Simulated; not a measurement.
# Timings for C2H6Cl2MoN2: PBE, PBE0 and more

C2H6Cl2MoN2 has 13 atoms, and is taken here with a charge of −1 and with spin multiplicity 2. A run at the PBE0-D4/def2-TZVPD level (334 basis functions) needed 37 s, on 4 threads of an Arm Neoverse V1.

Neighbour distances: Mo–Cl 2.30 Å, Mo–N 1.73 Å, C–N 1.42 Å, C–H 1.10 Å. Single points, run with an electronic-structure code. Settings: def2-TZVPD (334 functions); unrestricted; no search from other starts; core potential. Each run used 4 threads of an Arm Neoverse V1.

| Method | Energy (hartree) | Wall time | Notes |
| --- | --- | --- | --- |
| PBE-D4 | −1177.67928 | 16 s | started from an earlier run |
| LC-ωPBE | −1177.85326 | 41 s | started from an earlier run |
| PBE0-D4 | −1177.70326 | 37 s |  |

No ratio to PBE-D4 is drawn for LC-ωPBE or PBE0-D4, because of different settings or a start from an earlier run. The highest filled level lies above zero in at least one run, where the extra charge is then held only by the finite basis.

The PBE0-D4 run was launched with `dft run in.yaml --threads 4 --pin off --events-out ev --progress --plain --max-ram 4787MiB`.

Times are wall-clock times, each measured once on a shared host, where other jobs can slow it. The program was a development build of December 2026, and later builds may differ in speed. The results hold for the settings shown, and need not be converged.
